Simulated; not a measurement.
C2HN at 4 levels of theory: results, times and hardware

C2HN (SMILES [CH]=C=[N-]) has 4 atoms, and is taken here with a charge of −1 and with spin multiplicity 2. A run at the CCSD(T)/def2-SVPD level (68 basis functions) finished in 3.9 s, on 1 thread of an Intel Xeon Platinum 8488C (Sapphire Rapids). Every run below took under ten seconds.

Neighbour distances: C–N 1.19 Å, C–C 1.37 Å, C–H 1.11 Å. Single points, run with an electronic-structure code. Settings: unrestricted. Hardware for each run: 1 thread of an Intel Xeon Platinum 8488C (Sapphire Rapids).

Method   Basis                        Energy (hartree)  Correlation energy (hartree)  Wall time  Notes
PBE0     def2-TZVPD (120 functions)   −131.37971        –                             2.7 s      also forces
MP2      def2-TZVPPD (128 functions)  −131.21597        −0.47577                      2.6 s      3 frozen orbitals
CCSD(T)  def2-SVPD (68 functions)     −131.03827        −0.44881                      3.9 s      3 frozen orbitals

No ratio to PBE0/def2-TZVPD is drawn for MP2/def2-TZVPPD or CCSD(T)/def2-SVPD, since the runs differ in settings.

Another geometry was used too. Neighbour distances: C–N 1.20 Å, C–C 1.32 Å, C–H 1.10 Å. Single point, run with an electronic-structure code. Settings: def2-SVPD (68 functions); unrestricted; no search from other starts. r²SCAN-D4 took 1.2 s on 1 thread of an Intel Xeon Platinum 8488C (Sapphire Rapids). Result: energy −131.31489 hartree.

The CCSD(T)/def2-SVPD run was launched with:
    dft run input.yaml --threads 1 --pin off --max-ram 2610MiB --events-out events.jsonl --progress --plain --runs-dir runs

Times are wall-clock times, each measured once on a host shared with other jobs, which makes it rough. The times of the program are those of a development build of December 2026. Unless noted, its times include a search for a lower state from other starts. The results hold for the settings shown, and need not be converged.
